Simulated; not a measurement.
# How long does HSE06 take for SrLa2O4?

The system is a crystal of composition SrLa2O4. A run at the HSE06 level (14 atoms, 4×4×2 k mesh) took 1.9 min, on one NVIDIA H100 GPU and 2 threads of an AMD EPYC 7R13 (Zen 3). Every run below took under five minutes.

Cell: 14 atoms, space group Cmcm, edges of 6.208, 6.208 and 11.509 Å, angles of 90°, 90° and 146.7°, 17.40 Å³ per atom. Single points with forces, stress and bands on a path, run with an electronic-structure code. Settings: no spin polarisation. Each run used one NVIDIA H100 GPU and 2 threads of an AMD EPYC 7R13 (Zen 3).
- PBE (plane waves to 420 eV with PAW; 8×8×2 mesh): 4.6 s; gap 2.71 eV, pressure 1.3 GPa, largest force 0.045 eV/Å
- r²SCAN (plane waves to 500 eV with PAW; 8×8×2 mesh; also fields on a grid): 5.8 s; gap 3.11 eV, pressure 0.0 GPa, largest force 0.000 eV/Å
- HSE06 (plane waves to 420 eV with PAW; 4×4×2 mesh): 1.9 min; gap 4.05 eV, pressure −0.8 GPa, largest force 0.153 eV/Å
- PBE0 (plane waves to 420 eV with PAW; 4×4×2 mesh): 2.0 min; gap 4.80 eV, pressure −0.7 GPa, largest force 0.140 eV/Å

No ratio to PBE is drawn for r²SCAN, HSE06 or PBE0, since the runs differ in settings.

Starting cell: 14 atoms, space group Cmcm, edges of 6.232, 6.232 and 11.580 Å, angles of 90°, 90° and 146.6°, 17.67 Å³ per atom. Relaxations of cell and atoms, computed with an electronic-structure code. Settings: a 6×6×2 k mesh; no spin polarisation. Each run used one NVIDIA H100 GPU and 2 threads of an AMD EPYC 7R13 (Zen 3).
- PBEsol (plane waves to 420 eV with PAW): 62 s; relaxed volume 16.98 Å³/atom, gap 2.61 eV
- r²SCAN (plane waves to 500 eV with PAW; also fields on a grid): 12 s; relaxed volume 17.40 Å³/atom, gap 3.11 eV

No ratio is drawn from the two times, since the runs differ in settings.

Each time is the wall time of a single run on a host shared with other jobs, which makes it rough. Other jobs may have used the GPU too. The times of the program are those of a development build of December 2026. Gaps are read on the k mesh, which can miss the band edges. The results hold for the settings shown, and need not be converged.
